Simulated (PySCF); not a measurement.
# How long does PBE0 take for C5H8O3?

C5H8O3 has 16 atoms, and is taken here as neutral and with spin multiplicity 1. An NMR calculation at the PBE0/pcSseg-1 level (176 basis functions) needed 20 s in PySCF, on 1 thread of an Arm Neoverse V1. Every run below took under a minute.

Neighbour distances: C–O 1.24 to 1.42 Å, C–C 1.37 to 1.50 Å, O–H 1.04 Å, C–H 1.07 to 1.09 Å. NMR calculations, run with PySCF 2.14.0 (with in-house routines). Settings: pcSseg-1 (176 functions); density fitting. Each run used 1 thread of an Arm Neoverse V1.

| Method | Mean C shielding (ppm) | Mean H shielding (ppm) | HOMO–LUMO gap (eV) | Wall time |
| --- | --- | --- | --- | --- |
| BHandHLYP | 73.3 | 26.81 | 8.04 | 20 s |
| PBE0 | 75.9 | 26.66 | 5.92 | 20 s |

Each time is the wall time of a single run on a shared host, where other jobs can slow it. Results belong to these settings; their convergence is not shown here.
